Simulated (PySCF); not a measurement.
# C6H3O2 at 2 levels of theory: results, times and hardware

C6H3O2 (SMILES CC#CC#CC(=O)[O-]) has 11 atoms, and is taken here with a charge of −1 and with spin multiplicity 1. An NMR calculation at the PBE0/def2-SVPD level (190 basis functions) needed 19 s in PySCF, on 1 thread of an Arm Neoverse V1. Every run below took under a minute.

Neighbour distances: C–O 1.24 Å, C–C 1.21 to 1.52 Å, C–H 1.09 Å. NMR calculations with field gradients, computed with PySCF 2.14.0 (with in-house routines). Settings: density fitting. Hardware for each run: 1 thread of an Arm Neoverse V1.
- KT2 (6-31G, 78 functions; also a triplet excitation): 12 s; mean C shielding 134.8 ppm, mean H shielding 30.98 ppm, HOMO–LUMO gap 2.87 eV
- PBE0 (def2-SVPD, 190 functions; continuum solvent, acetone): 19 s; mean C shielding 123.1 ppm, mean H shielding 29.58 ppm, HOMO–LUMO gap 5.73 eV

No ratio is drawn from the two times, since the runs differ in settings.

Times are wall-clock times, each measured once on a host shared with other jobs, which makes it rough. The results hold for the settings shown, and need not be converged.
